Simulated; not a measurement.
# InSi2H2SF at 2 levels of theory: results, times and hardware

InSi2H2SF has 7 atoms, and is taken here as neutral and with spin multiplicity 1. A run at the r²SCAN-D4/def2-SVP level (104 basis functions) needed 1.2 s, on 2 threads of an Intel Xeon 6975P-C (Granite Rapids). Every run below took under ten seconds.

Neighbour distances include: In–S 2.68 Å, In–Si 3.03 Å, Si–S 2.18 to 2.55 Å, Si–Si 2.30 Å. Single points, computed with an electronic-structure code. Each run used 2 threads of an Intel Xeon 6975P-C (Granite Rapids).

| Method | Basis | Energy (hartree) | HOMO–LUMO gap (eV) | Wall time | Notes |
| --- | --- | --- | --- | --- | --- |
| r²SCAN-D4 | def2-SVP (104 functions) | −1268.01855 | 2.99 | 1.2 s | no search from other starts; core potential |
| HF | STO-3G (61 functions) | −6746.44556 | – | 0.46 s |  |

No cost ratio is given, since the runs differ in settings.

The r²SCAN-D4/def2-SVP run was launched with `dft run input.yaml --threads 2 --pin off --max-ram 4350MiB --events-out events.jsonl --progress --plain --runs-dir runs`.

Times are wall-clock times, each measured once on a shared host, where other jobs can slow it. The times of the program are those of a development build of December 2026. Unless noted, its times include a search for a lower state from other starts. Results belong to these settings; their convergence is not shown here.
